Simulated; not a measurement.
# The cost of calculations on MnPd2Sn

The system is a crystal of composition MnPd2Sn. A relaxation of cell and atoms at the r²SCAN level (4 atoms, 12×12×12 k mesh) needed 4.9 min, on 1 thread of an Arm Neoverse V1. Every run below took under ten minutes.

Starting cell: 4 atoms, space group Fm-3m, edges of 4.521 Å, angles of 60°, 16.33 Å³ per atom. Relaxations of cell and atoms, computed with an electronic-structure code. Further output: populations. Settings: a 12×12×12 k mesh; spin-polarised. Each one ran with 1 thread of an Arm Neoverse V1.

| Method | Basis | Relaxed volume (Å³/atom) | Gap (eV) | Net moment (μB) | Wall time |
| --- | --- | --- | --- | --- | --- |
| PBE | PAW, 420 eV | 16.58 | none | 4.18 | 2.2 min |
| r²SCAN | PAW, 500 eV | 16.31 | none | 4.38 | 4.9 min |

No cost ratio is given, since the runs differ in settings.

The r²SCAN run was launched with `dft run input.yaml --threads 1 --pin off --max-ram 2560MiB --backend cpu --events-out ev --progress --plain --runs-dir out`.

Times are wall-clock times, each measured once on a host shared with other jobs, which makes it rough. The times of the program are those of a development build of December 2026. With spin, its times can include a search for a lower state. Some runs may not have reached the lowest state. The results hold for the settings shown, and need not be converged.
